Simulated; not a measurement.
What r²SCAN and CCSD(T) cost for C5H7BO

C5H7BO (SMILES Bc1occc1C) has 14 atoms, and is taken here as neutral and with spin multiplicity 1. A run at the CCSD(T)/def2-SVP level (133 basis functions) took 36 s, on 2 threads of an Arm Neoverse V1.

Neighbour distances include: C–O 1.33 to 1.39 Å, C–C 1.37 to 1.49 Å, B–C 1.51 Å, C–H 1.09 to 1.10 Å. Single points, run with an electronic-structure code. Hardware for each run: 2 threads of an Arm Neoverse V1.

Method   Basis                       Energy (hartree)  Correlation energy (hartree)  Wall time  Notes
MP2      def2-TZVPP (315 functions)  −294.17589        −1.13680                      14 s       7 frozen orbitals
CCSD(T)  def2-SVP (133 functions)    −293.72799        −1.01681                      36 s       7 frozen orbitals

No ratio is drawn from the two times, since the runs differ in settings.

Another geometry was used too. Neighbour distances include: C–O 1.33 to 1.37 Å, C–C 1.37 to 1.49 Å, B–C 1.52 Å, C–H 1.07 to 1.09 Å. Single point, run with an electronic-structure code. Settings: def2-SVP (133 functions); no search from other starts. r²SCAN-D4 took 2.6 s on 2 threads of an Arm Neoverse V1. Result: energy −294.39769 hartree, HOMO–LUMO gap 3.77 eV.

The CCSD(T)/def2-SVP run was launched with:
    dft run input.yaml --threads 2 --pin off --max-ram 5220MiB --events-out events.jsonl --progress --plain --runs-dir runs

Each time is the wall time of a single run on a shared host, where other jobs can slow it. The times of the program are those of a development build of December 2026. Unless noted, its times include a search for a lower state from other starts. Results belong to these settings; their convergence is not shown here.
